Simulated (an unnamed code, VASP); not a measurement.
# The cost of calculations on In3As3

The system is an interface cell of composition In3As3.

Cell: 6 atoms, edges of 4.002, 4.002 and 11.040 Å, angles of 90°, 90° and 120°. Single points with forces, populations and analysis of states, computed with the unnamed code. Settings: a 4×4×2 k mesh; no spin polarisation. Each one ran with one NVIDIA H100 GPU and 2 threads of an AMD EPYC 7R13 (Zen 3).

| Method | Basis | Gap (eV) | Largest force (eV/Å) |
| --- | --- | --- | --- |
| r²SCAN | PAW, 500 eV | none | 0.033 |
| HSE06 | PAW, 420 eV | 0.15 | 0.029 |

Another structure of this composition: 6 atoms, edges of 4.304, 4.304 and 10.544 Å, angles of 90°, 90° and 120°. Single points with forces and stress, computed with VASP 6.6.1. Settings: no spin polarisation.

| Method | Basis | k mesh | Gap (eV) | Largest force (eV/Å) | Wall time | Hardware |
| --- | --- | --- | --- | --- | --- | --- |
| PBEsol | PAW (As, In_d), 400 eV | 6×6×3 | none | 0.002 | 74 s | 1 MPI rank, Intel Xeon 6975P-C (Granite Rapids) |
| r²SCAN | PAW (As, In_d), 440 eV | 4×4×2 | 0.13 | 0.013 | 4.1 min | 1 MPI rank, Intel Xeon 6975P-C (Granite Rapids) |
| HSE06 | PAW (As, In_d), 400 eV | 4×4×2 | 0.42 | 0.011 | 60 min | 1 MPI rank, Intel Xeon |

No ratio to PBEsol is drawn for r²SCAN or HSE06, since the runs differ in hardware or settings. The times of r²SCAN and HSE06 include a first step with PBE, which took 42 s and 29 s.

The HSE06 (unnamed code) run was launched with `dft run in.yaml --threads 2 --pin off --max-ram 19000MiB --runs-dir r --events-out ev --progress --plain --backend cuda --devices 0, --max-vram 18GiB`.

Each time is the wall time of a single run on a host shared with other jobs, which makes it rough. The unnamed code was a development build of December 2026. Gaps lie between the cell's highest filled and lowest empty level on the k mesh. The 4×4×2 mesh is coarse, and a denser one would cost more. The results hold for the settings shown, and need not be converged.
